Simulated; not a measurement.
C2HOS: results and run times by method

C2HOS has 5 atoms, and is taken here with a charge of −1 and with spin multiplicity 1. A run at the CCSD(T)/def2-TZVPPD level (182 basis functions) finished in 15 s, on 2 threads of an AMD EPYC 9R45 (Zen 5).

Neighbour distances: C–S 1.76 to 2.23 Å, C–O 1.36 Å, C–C 1.30 Å, O–H 0.96 Å. Single points, run with an electronic-structure code. Settings: def2-TZVPPD (182 functions). Each run used 2 threads of an AMD EPYC 9R45 (Zen 5).

Method     Energy (hartree)  Correlation energy (hartree)  HOMO–LUMO gap (eV)  Wall time  Notes
PBE-D4     −549.89063        –                             –                   0.85 s
r²SCAN-D4  −550.11527        –                             –                   1.6 s
B3LYP-D4   −550.24982        –                             –                   1.1 s
PBE0-D4    −549.91393        –                             3.61                1.0 s
ωB97M-V    −550.15983        –                             –                   3.1 s
CCSD(T)    −549.45667        −0.77853                      –                   15 s       8 frozen orbitals

At the same numerical settings on the same kind of machine, ωB97M-V took about 2.0 times as long as r²SCAN-D4, and CCSD(T) about 9.4 times.

The CCSD(T) run was launched with:
    dft run in.yaml --threads 2 --pin off --events-out ev --progress --plain --max-ram 4352MiB

Each time is the wall time of a single run on a host shared with other jobs, which makes it rough. The program was a development build of December 2026, and later builds may differ in speed. Unless noted, its times include a search for a lower state from other starts. The results hold for the settings shown, and need not be converged.
